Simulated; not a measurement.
# Timings for CaSi17N24H: PBE, HSE06 and more

The system is a supercell of composition CaSi17N24H. A run at the HSE06 level (43 atoms, 1×1×1 shifted k mesh) finished in 64 s, on 8 threads of an Intel Xeon Platinum 8488C (Sapphire Rapids), building on an earlier run.

Cell: 43 atoms, edges of 7.663, 7.663 and 8.778 Å, angles of 90°, 90° and 120°, 10.38 Å³ per atom. Single points with forces, computed with an electronic-structure code. Settings: a 1×1×1 shifted k mesh; spin-polarised; total moment held. Each one ran with 8 threads of an Intel Xeon Platinum 8488C (Sapphire Rapids).

| Method | Basis | Gap (eV) | Largest force (eV/Å) | Net moment (μB) | Wall time | Notes |
| --- | --- | --- | --- | --- | --- | --- |
| PBE | PAW (an earlier set), 420 eV | 0.27 | 0.014 | 1.00 | 1.7 s | started from an earlier run |
| r²SCAN | PAW (an earlier set), 500 eV | 0.37 | 0.333 | 1.00 | 10 s |  |
| HSE06 | PAW (an earlier set), 420 eV | 0.82 | 0.705 | 1.00 | 64 s | started from an earlier run; also populations, field gradients and analysis of states |

No ratio to PBE is drawn for r²SCAN or HSE06, since the runs differ in settings. From PBE to HSE06 the gap goes from 0.27 to 0.82 eV. At one k point in this cell, the results of HSE06 may be off.

The HSE06 run was launched with `dft run input.yaml --threads 8 --pin off --max-ram 18841MiB --backend cpu --events-out ev --progress --plain --runs-dir out`.

Times are wall-clock times, each measured once on a host shared with other jobs, which makes it rough. The program was a development build of December 2026, and later builds may differ in speed. With spin, its times can include a search for a lower state. Gaps lie between the cell's highest filled and lowest empty level on the k mesh. The 1×1×1 mesh is coarse, and a denser one would cost more. Results belong to these settings; their convergence is not shown here.
